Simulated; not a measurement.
InH2BrCl2 at 11 levels of theory: results, times and hardware

InH2BrCl2 has 6 atoms, and is taken here as neutral and with spin multiplicity 1. A run at the CCSD(T)/def2-TZVPP level (210 basis functions) needed 82 s, on 8 threads of an Arm Neoverse V1. Every run below took under five minutes.

Neighbour distances: In–Br 2.78 Å, In–Cl 2.30 Å, In–H 1.85 to 2.11 Å, Br–H 1.66 Å. The geometry comes from a search for a transition state. Single points, computed with an electronic-structure code. Settings: core potential. Hardware for each run: 8 threads of an Arm Neoverse V1.

Method     Basis                       Energy (hartree)  Correlation energy (hartree)  HOMO–LUMO gap (eV)  Wall time  Notes
BLYP-D4    def2-TZVPP (210 functions)  −3685.98288       –                             –                   1.2 s
PBE-D4     def2-TZVPP (210 functions)  −3685.24606       –                             –                   1.1 s
B97M-V     def2-TZVPP (210 functions)  −3685.30778       –                             –                   5.5 s
r²SCAN-D4  def2-TZVPP (210 functions)  −3686.00377       –                             –                   2.9 s
B3LYP-D4   def2-TZVPP (210 functions)  −3686.13610       –                             –                   1.9 s
PBE0-D4    def2-TZVPP (210 functions)  −3685.40656       –                             5.92                2.1 s
ωB97M-V    def2-TZVPP (210 functions)  −3685.75119       –                             –                   5.5 s
PBE-QIDH   def2-TZVPP (210 functions)  −3684.72076       –                             –                   3.3 s      23 frozen orbitals
MP2        def2-QZVPP (371 functions)  −3683.47811       −1.51412                      –                   8.5 s      23 frozen orbitals
RPA@PBE    def2-TZVPP (210 functions)  −3683.30016       −1.48118                      –                   2.9 s      23 frozen orbitals
CCSD(T)    def2-TZVPP (210 functions)  −3682.92309       −1.03563                      –                   82 s       23 frozen orbitals

At the same numerical settings on the same kind of machine, PBE-QIDH/def2-TZVPP took about 2.9 times as long as PBE-D4/def2-TZVPP, RPA@PBE/def2-TZVPP about 2.5 times and CCSD(T)/def2-TZVPP about 71 times. No ratio to PBE-D4/def2-TZVPP is drawn for MP2/def2-QZVPP, since the runs differ in settings.

The CCSD(T)/def2-TZVPP run was launched with:
    dft run in.yaml --threads 8 --pin off --events-out ev --progress --plain --max-ram 19148MiB

Each time is the wall time of a single run on a host shared with other jobs, which makes it rough. The times of the program are those of a development build of December 2026. Unless noted, its times include a search for a lower state from other starts. Results belong to these settings; their convergence is not shown here.
